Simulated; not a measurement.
# How long does r²SCAN take for CF4?

The system is a crystal of composition CF4. A relaxation of cell and atoms at the r²SCAN+rVV10 level (5 atoms, 10×10×10 k mesh) finished in 4.3 min, on 2 threads of an Intel Xeon at 2.5 GHz (Skylake/Cascade Lake).

Starting cell: 5 atoms, space group R-3m, edges of 8.640 Å, angles of 18.7°, 11.56 Å³ per atom. Relaxation of cell and atoms, computed with an electronic-structure code. Settings: plane waves to 500 eV with PAW; a 10×10×10 k mesh; no spin polarisation. r²SCAN+rVV10 took 4.3 min on 2 threads of an Intel Xeon at 2.5 GHz (Skylake/Cascade Lake). Result: relaxed volume 10.54 Å³/atom, no gap.

Starting cell: 5 atoms, space group R-3m, edges of 10.707 Å, angles of 13.9°, 12.28 Å³ per atom. Relaxation of cell and atoms, computed with an electronic-structure code. Settings: plane waves to 420 eV with PAW; a 10×10×10 k mesh; no spin polarisation. PBEsol took 8.2 min on 2 threads of an Intel Xeon at 2.5 GHz (Skylake/Cascade Lake). Result: relaxed volume 11.56 Å³/atom, no gap.

The r²SCAN+rVV10 run was launched with `dft run input.yaml --threads 2 --pin off --max-ram 2211MiB --backend cpu --events-out ev --progress --plain --runs-dir out`.

Each time is the wall time of a single run on a shared host, where other jobs can slow it. The times of the program are those of a development build of December 2026. Results belong to these settings; their convergence is not shown here.
